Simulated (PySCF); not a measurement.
C7H13B at 2 levels of theory: results, times and hardware

C7H13B (SMILES C=CCB1CCCC1) has 21 atoms, and is taken here as neutral and with spin multiplicity 1. An NMR calculation at the PBE0/pcSseg-1 level (201 basis functions) finished in 26 s in PySCF, on 1 thread of an Arm Neoverse V2. Every run below took under a minute.

Neighbour distances: C–C 1.32 to 1.54 Å, B–C 1.58 Å, C–H 1.08 to 1.09 Å. NMR calculation, computed with PySCF 2.14.0 (with in-house routines). Settings: pcSseg-1 (201 functions); density fitting; continuum solvent, acetone. CAM-B3LYP took 44 s on 1 thread of an Arm Neoverse V2. Result: mean C shielding 124.1 ppm, mean H shielding 29.15 ppm, HOMO–LUMO gap 9.07 eV.

Another geometry was used too. Neighbour distances: C–C 1.32 to 1.54 Å, B–C 1.58 Å, C–H 1.08 to 1.10 Å. NMR calculation, run with PySCF 2.14.0 (with in-house routines). Settings: pcSseg-1 (201 functions); density fitting; continuum solvent, water. PBE0 took 26 s on 1 thread of an Arm Neoverse V2. Result: mean C shielding 126.1 ppm, mean H shielding 29.04 ppm, HOMO–LUMO gap 6.80 eV.

Times are wall-clock times, each measured once on a shared host, where other jobs can slow it. Results belong to these settings; their convergence is not shown here.
